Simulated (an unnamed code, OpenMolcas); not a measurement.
# Timings for AlH2SO: PBE, CCSD(T) and more

AlH2SO has 5 atoms, and is taken here as neutral and with spin multiplicity 2. A run at the CCSD(T)/def2-TZVPP level (143 basis functions) needed 30 s in the unnamed code, on 2 threads of an Arm Neoverse V2.

Neighbour distances: Al–S 2.21 Å, Al–O 1.69 Å, S–H 1.35 Å, O–H 0.96 Å. Single points, run with the unnamed code. Settings: def2-TZVPP (143 functions); unrestricted. Hardware for each run: 2 threads of an Arm Neoverse V2.

| Method | Energy (hartree) | Correlation energy (hartree) | Wall time | Notes |
| --- | --- | --- | --- | --- |
| PBE-D4 | −716.78062 | – | 1.8 s |  |
| r²SCAN-D4 | −717.07726 | – | 4.2 s |  |
| B3LYP-D4 | −717.21110 | – | 2.5 s |  |
| PBE0-D4 | −716.83366 | – | 2.2 s |  |
| ωB97M-V | −717.09947 | – | 7.5 s |  |
| CCSD(T) | −716.12630 | −0.51793 | 30 s | 11 frozen orbitals |

No ratio to PBE-D4 is drawn for the higher levels, because of different settings or searches for a lower state.

Another geometry was used too. Neighbour distances: Al–S 2.26 Å, Al–O 1.64 Å, S–H 1.33 Å, O–H 0.95 Å. Single points with forces, run with OpenMolcas 26.06. Settings: unrestricted. Each run used 1 thread of an Intel Xeon Platinum 8488C (Sapphire Rapids).

| Method | Basis | Energy (hartree) | Dipole (D) |
| --- | --- | --- | --- |
| PBE | 3-21G (39 functions) | −712.94950 | 3.89 |
| HF | def2-SVP (60 functions) | −715.27998 | 2.78 |
| PBE0 | def2-SVP (60 functions) | −716.50272 | 2.67 |

The CCSD(T)/def2-TZVPP run was launched with `dft run in.yaml --threads 2 --pin off --events-out ev --progress --plain --max-ram 4352MiB`.

Each time is the wall time of a single run on a host shared with other jobs, which makes it rough. The times of the unnamed code are those of a development build of December 2026. Unless noted, its times include a search for a lower state from other starts. The results hold for the settings shown, and need not be converged.
